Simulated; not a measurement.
# What PBE and r²SCAN cost for Zr4FeCo

The system is a crystal of composition Zr4FeCo. A run at the r²SCAN level (6 atoms, 8×8×8 k mesh) needed 9.3 min, on 2 threads of an Arm Neoverse N1. Every run below took under ten minutes.

Cell: 6 atoms, space group I422, edges of 5.277 Å, angles of 106.9°, 106.9° and 114.8°, 18.72 Å³ per atom. Single points with forces and populations, computed with an electronic-structure code. Settings: an 8×8×8 k mesh; spin-polarised.

| Method | Basis | Gap (eV) | Pressure (GPa) | Largest force (eV/Å) | Wall time | Hardware | Notes |
| --- | --- | --- | --- | --- | --- | --- | --- |
| PBE | PAW, 500 eV | none | – | 0.059 | 6.8 min | 2 threads, Arm Neoverse N1 | started from an earlier run; also DOS and fields on a grid |
| PBEsol | PAW, 420 eV | none | −5.7 | 0.148 | 2.5 min | 1 thread, Intel Xeon 6975P-C (Granite Rapids) | also stress |
| r²SCAN | PAW, 500 eV | none | 0.1 | 0.032 | 9.3 min | 2 threads, Arm Neoverse N1 | also stress, Bader charges and fields on a grid |

No ratio to PBE is drawn for r²SCAN, since the runs differ in settings.

The r²SCAN run was launched with `dft run input.yaml --threads 2 --pin off --max-ram 4096MiB --backend cpu --events-out ev --progress --plain --runs-dir out`.

Times are wall-clock times, each measured once on a host shared with other jobs, which makes it rough. The times of the program are those of a development build of December 2026. With spin, its times can include a search for a lower state. Some runs may not have reached the lowest state. The results hold for the settings shown, and need not be converged.
